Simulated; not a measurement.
# MgTi8O16 at 2 levels of theory: results, times and hardware

The system is a periodic cell of composition MgTi8O16. A run at the r²SCAN level (25 atoms, 7×6×4 k mesh) needed 16 min, on 2 threads of an Intel Xeon at 2.5 GHz (Skylake/Cascade Lake).

Cell: 25 atoms, space group P1, edges of 5.204, 5.648 and 9.378 Å, angles of 88.1°, 88.9° and 88.4°, 11.01 Å³ per atom. Single points with forces, stress, populations and field gradients, run with an electronic-structure code. Settings: a 7×6×4 k mesh; no spin polarisation. Each run used 2 threads of an Intel Xeon at 2.5 GHz (Skylake/Cascade Lake).

| Method | Basis | Gap (eV) | Pressure (GPa) | Largest force (eV/Å) | Wall time |
| --- | --- | --- | --- | --- | --- |
| PBE | PAW, 420 eV | none | −1.2 | 0.208 | 8.6 min |
| r²SCAN | PAW, 500 eV | none | −6.0 | 0.311 | 16 min |

No cost ratio is given, since the runs differ in settings.

The r²SCAN run was launched with `dft run input.yaml --threads 2 --pin off --max-ram 5120MiB --backend cpu --events-out ev --progress --plain --runs-dir out`.

Each time is the wall time of a single run on a shared host, where other jobs can slow it. The program was a development build of December 2026, and later builds may differ in speed. Results belong to these settings; their convergence is not shown here.
